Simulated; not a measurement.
# The cost of calculations on WS4

WS4 has 5 atoms, and is taken here with a charge of −2 and with spin multiplicity 1. A run at the CCSD(T)/def2-SVPD level (143 basis functions) needed 29 s, on 2 threads of an Intel Xeon Platinum 8375C (Ice Lake), building on an earlier run. Every run below took under a minute.

Neighbour distances: W–S 2.22 Å. Single points, computed with an electronic-structure code. Settings: no search from other starts; core potential; started from an earlier run. Each one ran with 2 threads of an Intel Xeon Platinum 8375C (Ice Lake).

| Method | Basis | Energy (hartree) | Correlation energy (hartree) | HOMO–LUMO gap (eV) | Wall time | Notes |
| --- | --- | --- | --- | --- | --- | --- |
| PBE-D4 | def2-TZVPD (227 functions) | −1659.57801 | – | 2.58 | 4.4 s |  |
| revPBE-D4 | def2-TZVPD (227 functions) | −1660.00325 | – | 2.49 | 4.4 s |  |
| B97M-V | def2-TZVPD (227 functions) | −1659.78526 | – | 2.89 | 16 s |  |
| r²SCAN-D4 | def2-TZVPD (227 functions) | −1660.13206 | – | 2.87 | 9.0 s |  |
| HF | def2-TZVPD (227 functions) | −1656.73483 | – | 6.94 | 4.9 s |  |
| B3LYP-D4 | def2-TZVPD (227 functions) | −1660.29133 | – | 3.56 | 8.0 s |  |
| HSE06-D4 | def2-TZVPD (227 functions) | −1659.59775 | – | 3.32 | 7.0 s |  |
| ωB97M-V | def2-TZVPD (227 functions) | −1659.99441 | – | 6.06 | 18 s |  |
| B2PLYP | def2-TZVPD (227 functions) | −1659.55499 | – | – | 12 s | 20 frozen orbitals |
| MP2 | def2-TZVPD (227 functions) | −1657.91527 | −1.18042 | – | 7.0 s | 20 frozen orbitals |
| RPA@PBE | def2-TZVPD (227 functions) | −1658.36727 | −1.71463 | – | 11 s | 20 frozen orbitals |
| CCSD(T) | def2-SVPD (143 functions) | −1657.19616 | −1.01170 | – | 29 s | 20 frozen orbitals |

No ratio to PBE-D4/def2-TZVPD is drawn for the higher levels, because of different settings or a start from an earlier run. The highest filled level lies above zero in at least one run, where the extra charge is then held only by the finite basis.

The CCSD(T)/def2-SVPD run was launched with `dft run in.yaml --threads 2 --pin off --events-out ev --progress --plain --max-ram 4352MiB`.

Times are wall-clock times, each measured once on a shared host, where other jobs can slow it. The times of the program are those of a development build of December 2026. Results belong to these settings; their convergence is not shown here.
